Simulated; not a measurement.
# The cost of calculations on Mg5Se5

Mg5Se5 has 10 atoms, and is taken here as neutral and with spin multiplicity 1. A run at the MP2/def2-SVP level (250 basis functions) needed 23 s, on 4 threads of an Arm Neoverse V1, building on an earlier run.

Neighbour distances: Mg–Se 2.42 Å. Single points, run with an electronic-structure code. Settings: no search from other starts. Each run used 4 threads of an Arm Neoverse V1.

| Method | Basis | Energy (hartree) | Correlation energy (hartree) | HOMO–LUMO gap (eV) | Wall time | Notes |
| --- | --- | --- | --- | --- | --- | --- |
| PBE-D4 | def2-TZVP (400 functions) | −13006.28048 | – | 2.41 | 16 s | started from an earlier run |
| r²SCAN-D4 | def2-TZVP (400 functions) | −13008.52522 | – | 2.73 | 34 s | started from an earlier run |
| HF | 6-31G (200 functions) | −12995.91792 | – | 7.91 | 8.0 s |  |
| B3LYP-D4 | 6-31G (200 functions) | −13007.03612 | – | 3.38 | 13 s |  |
| PBE0-D4 | def2-TZVP (400 functions) | −13006.76487 | – | 3.95 | 39 s | started from an earlier run |
| r²SCANh-D4 | def2-TZVP (400 functions) | −13008.50095 | – | 3.28 | 56 s | started from an earlier run |
| MP2 | def2-SVP (250 functions) | −12997.31811 | −1.32541 | – | 23 s | 50 frozen orbitals; started from an earlier run |

At the same numerical settings on the same kind of machine, B3LYP-D4/6-31G took about 1.6 times as long as HF/6-31G. No ratio to HF/6-31G is drawn for PBE0-D4/def2-TZVP, r²SCANh-D4/def2-TZVP or MP2/def2-SVP, since the runs differ in settings.

The MP2/def2-SVP run was launched with `dft run in.yaml --threads 4 --pin off --events-out ev --progress --plain --max-ram 6963MiB`.

Times are wall-clock times, each measured once on a shared host, where other jobs can slow it. The times of the program are those of a development build of December 2026. Results belong to these settings; their convergence is not shown here.
